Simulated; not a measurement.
# CH4LiS at 11 levels of theory: results, times and hardware

CH4LiS has 7 atoms, and is taken here with a charge of +1 and with spin multiplicity 1. A run at the CCSD(T)/def2-TZVPPD level (178 basis functions) finished in 21 s, on 2 threads of an Arm Neoverse V1. Every run below took under a minute.

Neighbour distances: C–S 1.81 Å, Li–S 2.36 Å, S–H 1.34 Å, C–H 1.09 Å. Single points, computed with an electronic-structure code. Each one ran with 2 threads of an Arm Neoverse V1.

| Method | Basis | Energy (hartree) | Correlation energy (hartree) | HOMO–LUMO gap (eV) | Wall time | Notes |
| --- | --- | --- | --- | --- | --- | --- |
| PBE-D4 | def2-TZVPPD (178 functions) | −445.80370 | – | – | 1.6 s |  |
| revPBE-D4 | def2-TZVPPD (178 functions) | −445.98318 | – | – | 1.8 s |  |
| B97M-V | def2-TZVPPD (178 functions) | −445.98235 | – | – | 8.0 s |  |
| r²SCAN-D4 | def2-TZVPPD (178 functions) | −445.99993 | – | – | 3.4 s |  |
| HF | STO-3G (23 functions) | −440.13826 | – | – | 0.10 s |  |
| B3LYP-D4 | def2-TZVPPD (178 functions) | −446.09162 | – | – | 2.8 s |  |
| HSE06-D4 | def2-TZVPPD (178 functions) | −445.83953 | – | – | 2.7 s |  |
| PBE0-D4 | def2-TZVPPD (178 functions) | −445.85075 | – | 7.20 | 2.4 s |  |
| B2PLYP | def2-TZVPPD (178 functions) | −445.88475 | – | – | 4.6 s | 6 frozen orbitals |
| MP2 | def2-QZVPPD (309 functions) | −445.46800 | −0.41991 | – | 9.5 s | 6 frozen orbitals |
| CCSD(T) | def2-TZVPPD (178 functions) | −445.48265 | −0.44795 | – | 21 s | 6 frozen orbitals |

At the same numerical settings on the same kind of machine, PBE0-D4/def2-TZVPPD took about 1.4 times as long as PBE-D4/def2-TZVPPD, B2PLYP/def2-TZVPPD about 2.8 times and CCSD(T)/def2-TZVPPD about 13 times. No ratio to PBE-D4/def2-TZVPPD is drawn for MP2/def2-QZVPPD, since the runs differ in settings.

The CCSD(T)/def2-TZVPPD run was launched with `dft run in.yaml --threads 2 --pin off --events-out ev --progress --plain --max-ram 5222MiB`.

Times are wall-clock times, each measured once on a host shared with other jobs, which makes it rough. The program was a development build of December 2026, and later builds may differ in speed. Unless noted, its times include a search for a lower state from other starts. The results hold for the settings shown, and need not be converged.
